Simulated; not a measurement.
# Timings for KSiH3O: r²SCAN, CCSD(T) and more

KSiH3O (SMILES [OH+]1[SiH2][K-]1) has 6 atoms, and is taken here as neutral and with spin multiplicity 1. A run at the CCSD(T)/def2-TZVPP level (148 basis functions) finished in 17 s, on 2 threads of an Arm Neoverse V1. Every run below took under a minute.

Neighbour distances include: K–Si 3.02 Å, K–O 2.51 Å, Si–O 1.78 Å, Si–H 1.52 Å. Single points, run with an electronic-structure code. Hardware for each run: 2 threads of an Arm Neoverse V1.
- PBE0 (def2-TZVPD, 146 functions; also forces): 3.3 s; energy −966.14122 hartree, HOMO–LUMO gap 3.04 eV, dipole 8.89 D
- CCSD(T) (def2-TZVPP, 148 functions; 11 frozen orbitals): 17 s; energy −965.36009 hartree, correlation energy −0.59299 hartree

No cost ratio is given, since the runs differ in settings.

Another geometry was used too. Neighbour distances include: K–Si 3.03 Å, K–O 3.22 Å, Si–O 1.68 Å, Si–H 1.49 Å. Single point, run with an electronic-structure code. Settings: def2-SVP (71 functions); no search from other starts. r²SCAN-D4 took 1.5 s on 2 threads of an Arm Neoverse V1. Result: energy −966.12577 hartree.

The CCSD(T)/def2-TZVPP run was launched with `dft run input.yaml --threads 2 --pin off --max-ram 4350MiB --events-out events.jsonl --progress --plain --runs-dir runs`.

Times are wall-clock times, each measured once on a host shared with other jobs, which makes it rough. The times of the program are those of a development build of December 2026. Unless noted, its times include a search for a lower state from other starts. The results hold for the settings shown, and need not be converged.
